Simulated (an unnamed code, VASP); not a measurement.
# Cs2NaBiF6: PBE and r²SCAN

The system is a crystal of composition Cs2NaBiF6. A relaxation of cell and atoms at the r²SCAN level (10 atoms, 5×5×5 k mesh) finished in 57 s in the unnamed code, on 2 threads of an Arm Neoverse V2, building on an earlier run.

Starting cell: 10 atoms, space group Fm-3m, edges of 6.423 Å, angles of 60°, 18.73 Å³ per atom. Relaxation of cell and atoms, computed with the unnamed code. Further output: DOS, Bader charges, populations and fields on a grid. Settings: plane waves to 500 eV with PAW; a 5×5×5 k mesh; no spin polarisation; started from an earlier run. r²SCAN took 57 s on 2 threads of an Arm Neoverse V2. Result: relaxed volume 19.22 Å³/atom, gap 5.57 eV.

Another cell: 10 atoms, space group Fm-3m, edges of 6.498 Å, angles of 60°, 19.40 Å³ per atom. Single point with forces and stress, computed with VASP 6.6.1. Settings: plane waves to 520 eV with PAW (Bi_d, Cs_sv, F, Na_pv); a 5×5×5 k mesh; no spin polarisation; PBE. Result: gap 4.99 eV, pressure 4.5 GPa, largest force 1.121 eV/Å.

The forces show that the atoms are well away from equilibrium.

The r²SCAN run was launched with `dft run input.yaml --threads 2 --pin off --max-ram 3584MiB --backend cpu --events-out ev --progress --plain --runs-dir out`.

Each time is the wall time of a single run on a shared host, where other jobs can slow it. The times of the unnamed code are those of a development build of December 2026. Gaps are read on the k mesh, which can miss the band edges. The results hold for the settings shown, and need not be converged.
